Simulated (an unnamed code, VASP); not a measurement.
# The cost of calculations on PtSb2N4

The system is a crystal of composition PtSb2N4. A relaxation of cell and atoms at the r²SCAN+rVV10 level (7 atoms, 6×6×6 k mesh) finished in 60 min in VASP, with 1 MPI rank on an Intel Xeon.

Starting cell: 7 atoms, space group I4/mmm, edges of 5.283 Å, angles of 109.4°, 109.4° and 109.6°, 16.22 Å³ per atom. Relaxation of cell and atoms, computed with VASP 6.6.1. Settings: plane waves to 660 eV with PAW (N, Pt, Sb); a 6×6×6 k mesh; no spin polarisation. r²SCAN+rVV10 took 60 min with 1 MPI rank on an Intel Xeon. Result: relaxed volume 15.96 Å³/atom, no gap.

The time of r²SCAN+rVV10 includes a first relaxation with PBE, which took 14 min.

Starting cell: 7 atoms, space group I-42m, edges of 5.552 Å, angles of 126.7°, 126.7° and 78.8°, 15.22 Å³ per atom. Relaxation of cell and atoms, run with the unnamed code. Settings: plane waves to 420 eV with PAW; a 6×6×6 k mesh; no spin polarisation; PBEsol. Result: relaxed volume 16.22 Å³/atom, no gap.

Each step of the r²SCAN+rVV10 run was launched with `mpirun -np 1 vasp_std > vasp.out`.

Each time is the wall time of a single run on a host shared with other jobs, which makes it rough. The unnamed code was a development build of December 2026. The results hold for the settings shown, and need not be converged.
